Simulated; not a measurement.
# The cost of calculations on C3H11BO

C3H11BO (SMILES B.CCCO) has 16 atoms, and is taken here as neutral and with spin multiplicity 1. A run at the r²SCAN-D4/def2-SVP level (125 basis functions) needed 2.7 s, on 2 threads of an Arm Neoverse V2. Every run below took under ten seconds.

Neighbour distances include: C–O 1.41 Å, C–C 1.52 to 1.53 Å, O–H 0.96 Å, C–H 1.09 to 1.10 Å. No bond of normal length joins C3H8O and BH3, which come within 1.76 Å. Single points, computed with an electronic-structure code. Each run used 2 threads of an Arm Neoverse V2.

| Method | Basis | Energy (hartree) | HOMO–LUMO gap (eV) | Wall time | Notes |
| --- | --- | --- | --- | --- | --- |
| r²SCAN-D4 | def2-SVP (125 functions) | −220.64370 | 4.45 | 2.7 s | no search from other starts |
| HF | STO-3G (36 functions) | −216.77215 | – | 0.16 s |  |

No cost ratio is given, since the runs differ in settings.

The r²SCAN-D4/def2-SVP run was launched with `dft run input.yaml --threads 2 --pin off --max-ram 5220MiB --events-out events.jsonl --progress --plain --runs-dir runs`.

Times are wall-clock times, each measured once on a shared host, where other jobs can slow it. The program was a development build of December 2026, and later builds may differ in speed. Unless noted, its times include a search for a lower state from other starts. Results belong to these settings; their convergence is not shown here.
